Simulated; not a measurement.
CH8O2Si2: results and run times by method

CH8O2Si2 (SMILES C[SiH](O)O[SiH3]) has 13 atoms, and is taken here as neutral and with spin multiplicity 1. A run at the CCSD(T)/def2-TZVPP level (289 basis functions) took 6.5 s, on one NVIDIA H100 GPU and 2 threads of an AMD EPYC 7R13 (Zen 3). Every run below took under ten seconds.

Neighbour distances include: Si–O 1.63 to 1.64 Å, Si–C 1.85 Å, Si–H 1.48 to 1.49 Å, O–H 0.96 Å. Single points, run with an electronic-structure code. Each one ran with one NVIDIA H100 GPU and 2 threads of an AMD EPYC 7R13 (Zen 3).

Method     Basis                       Energy (hartree)  Correlation energy (hartree)  HOMO–LUMO gap (eV)  Dipole (D)  Wall time  Notes
PBE-D4     def2-TZVPP (289 functions)  −772.08477        –                             6.42                0.37        1.9 s      also forces
r²SCAN-D4  def2-TZVPP (289 functions)  −772.46086        –                             7.21                0.38        3.5 s      also forces
B3LYP-D4   def2-TZVPP (289 functions)  −772.67816        –                             8.23                0.38        4.1 s      also forces
PBE0-D4    def2-TZVPP (289 functions)  −772.15661        –                             8.68                –           2.9 s
ωB97X-V    def2-TZVPP (289 functions)  −772.45811        –                             13.05               –           4.6 s
B2PLYP     def2-TZVPP (289 functions)  −772.23551        –                             –                   –           4.0 s      13 frozen orbitals
MP2        def2-QZVPP (551 functions)  −771.39382        −0.96946                      –                   –           5.5 s      13 frozen orbitals
CCSD(T)    def2-TZVPP (289 functions)  −771.37644        −0.98084                      –                   –           6.5 s      13 frozen orbitals

No ratio to PBE-D4/def2-TZVPP is drawn for the higher levels, because of different settings or a GPU on a shared host.

Another geometry was used too. Neighbour distances include: Si–O 1.64 Å, Si–C 1.85 Å, Si–H 1.48 to 1.49 Å, O–H 0.96 Å. Single points, run with an electronic-structure code. Settings: def2-TZVPP (289 functions). Each run used 4 threads of an Arm Neoverse V1.

Method   Energy (hartree)  Correlation energy (hartree)  HOMO–LUMO gap (eV)  Wall time  Notes
BLYP-D4  −772.56568        –                             6.51                2.6 s
RPA@PBE  −771.83065        −1.50240                      –                   7.0 s      13 frozen orbitals

At the same numerical settings on the same kind of machine, RPA@PBE took about 2.7 times as long as BLYP-D4.

The CCSD(T)/def2-TZVPP run was launched with:
    dft run in.yaml --threads 2 --pin off --events-out ev --progress --plain --max-ram 20480MiB --backend cuda --devices 0, --max-vram 18GiB

Each time is the wall time of a single run on a shared host, where other jobs can slow it. Other jobs may have used the GPU too. The program was a development build of December 2026, and later builds may differ in speed. Unless noted, its times include a search for a lower state from other starts. Results belong to these settings; their convergence is not shown here.
